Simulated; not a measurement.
C2H4S2 at 2 levels of theory: results, times and hardware

C2H4S2 has 8 atoms, and is taken here as neutral and with spin multiplicity 1. A geometry optimisation at the r²SCAN/def2-SVP level (84 basis functions) took 1.8 min, on 2 threads of an Arm Neoverse V1. Every run below took under five minutes.

Neighbour distances at the start include: S–S 2.05 Å, C–S 1.80 Å, C–C 1.50 Å, S–H 1.38 Å. Geometry optimisation, run with an electronic-structure code. Settings: def2-SVP (84 functions); unrestricted. r²SCAN took 1.8 min on 2 threads of an Arm Neoverse V1. Result: energy −874.58174 hartree, dipole 3.51 D.

Neighbour distances at the start include: S–S 2.05 Å, C–S 1.68 to 1.76 Å, C–C 1.44 Å, S–H 1.38 Å. Geometry optimisation, computed with an electronic-structure code. Settings: def2-SVP (84 functions). PBE took 23 s on 2 threads of an AMD EPYC 7B13 (Zen 3). Result: energy −874.23466 hartree, dipole 3.27 D.

The r²SCAN run was launched with:
    dft run input.yaml --threads 2 --pin off --max-ram 3072MiB --backend cpu --events-out ev --progress --plain --runs-dir out

Times are wall-clock times, each measured once on a shared host, where other jobs can slow it. The times of the program are those of a development build of December 2026. Unless noted, its times include a search for a lower state from other starts. Results belong to these settings; their convergence is not shown here.
